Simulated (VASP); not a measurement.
# What LDA and r²SCAN cost for Y6Hg2

The system is a supercell of composition Y6Hg2. A run at the r²SCAN level (8 atoms, 3×3×3 shifted k mesh) needed 8.9 min in VASP, with 1 MPI rank on an Intel Xeon Platinum 8488C (Sapphire Rapids). Every run below took under ten minutes.

Cell: 8 atoms, edges of 5.847, 5.819 and 5.839 Å, angles of 90.4°, 90.2° and 89.5°, 24.83 Å³ per atom. Single points with forces and stress, run with VASP 6.6.1. Settings: plane waves to 520 eV with PAW (Hg, Y_sv); a 3×3×3 shifted k mesh; no spin polarisation.

| Method | Gap (eV) | Pressure (GPa) | Largest force (eV/Å) | Wall time | Hardware | Notes |
| --- | --- | --- | --- | --- | --- | --- |
| LDA | none | 3.3 | 1.188 | 81 s | 1 MPI rank, Intel Xeon 6975P-C (Granite Rapids) |  |
| r²SCAN | none | 9.3 | 1.414 | 8.9 min | 1 MPI rank, Intel Xeon Platinum 8488C (Sapphire Rapids) | also populations |

No cost ratio is given, since the runs differ in hardware and settings. The forces show that the atoms are well away from equilibrium. The time of r²SCAN includes a first step with PBE, which took 3.2 min.

Each step of the r²SCAN run was launched with `mpirun -np 1 vasp_std > vasp.out`.

Each time is the wall time of a single run on a shared host, where other jobs can slow it. Results belong to these settings; their convergence is not shown here.
